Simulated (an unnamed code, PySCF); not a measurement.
# The cost of calculations on C3H9NSi

C3H9NSi (SMILES N[SiH2]C1CC1) has 14 atoms, and is taken here as neutral and with spin multiplicity 1.

Neighbour distances include: Si–N 1.72 Å, Si–C 1.88 Å, C–C 1.49 to 1.50 Å, Si–H 1.46 to 1.48 Å. Single points, run with the unnamed code. Each run used 2 threads of an Intel Xeon at 2.7 GHz.

| Method | Basis | Energy (hartree) | Wall time | Notes |
| --- | --- | --- | --- | --- |
| r²SCAN-D4 | def2-SVP (119 functions) | −463.61809 | 2.7 s | no search from other starts |
| HF | STO-3G (38 functions) | −456.78565 | 0.39 s |  |

No cost ratio is given, since the runs differ in settings.

Another geometry was used too. Neighbour distances include: Si–N 1.72 Å, Si–C 1.88 Å, C–C 1.49 to 1.50 Å, Si–H 1.46 to 1.47 Å. NMR calculation with fields on a grid, computed with PySCF 2.14.0 (with in-house routines). Settings: pcSseg-1 (137 functions); density fitting; PBE0. Result: mean C shielding 187.1 ppm, mean H shielding 30.52 ppm, HOMO–LUMO gap 8.10 eV.

The r²SCAN-D4/def2-SVP run was launched with `dft run input.yaml --threads 2 --pin off --max-ram 4350MiB --events-out events.jsonl --progress --plain --runs-dir runs`.

Each time is the wall time of a single run on a host shared with other jobs, which makes it rough. The times of the unnamed code are those of a development build of December 2026. Unless noted, its times include a search for a lower state from other starts. The results hold for the settings shown, and need not be converged.
